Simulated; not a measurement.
# Timings for HfH3Cl: PBE and r²SCAN

The system is a periodic cell of composition HfH3Cl. A run at the r²SCAN level (5 atoms, 10×8×4 k mesh) finished in 30 s, on 1 thread of an Intel Xeon 6975P-C (Granite Rapids). Every run below took under five minutes.

Cell: 5 atoms, space group P1, edges of 3.162, 3.730 and 6.869 Å, angles of 99.8°, 97.8° and 90°, 15.82 Å³ per atom. Single points with forces and stress, computed with an electronic-structure code. Settings: a 10×8×4 k mesh; no spin polarisation. Each one ran with 1 thread of an Intel Xeon 6975P-C (Granite Rapids).

| Method | Basis | Gap (eV) | Pressure (GPa) | Largest force (eV/Å) | Wall time | Notes |
| --- | --- | --- | --- | --- | --- | --- |
| PBE | PAW, 420 eV | 1.98 | 0.0 | 0.006 | 1.9 min | also bands on a path, DOS, Bader charges, populations and fields on a grid |
| r²SCAN | PAW, 500 eV | 2.25 | −1.2 | 0.161 | 30 s |  |

No cost ratio is given, since the runs differ in settings.

The r²SCAN run was launched with `dft run input.yaml --threads 1 --pin off --max-ram 2560MiB --backend cpu --events-out ev --progress --plain --runs-dir out`.

Times are wall-clock times, each measured once on a shared host, where other jobs can slow it. The program was a development build of December 2026, and later builds may differ in speed. Gaps are read on the k mesh, which can miss the band edges. Results belong to these settings; their convergence is not shown here.
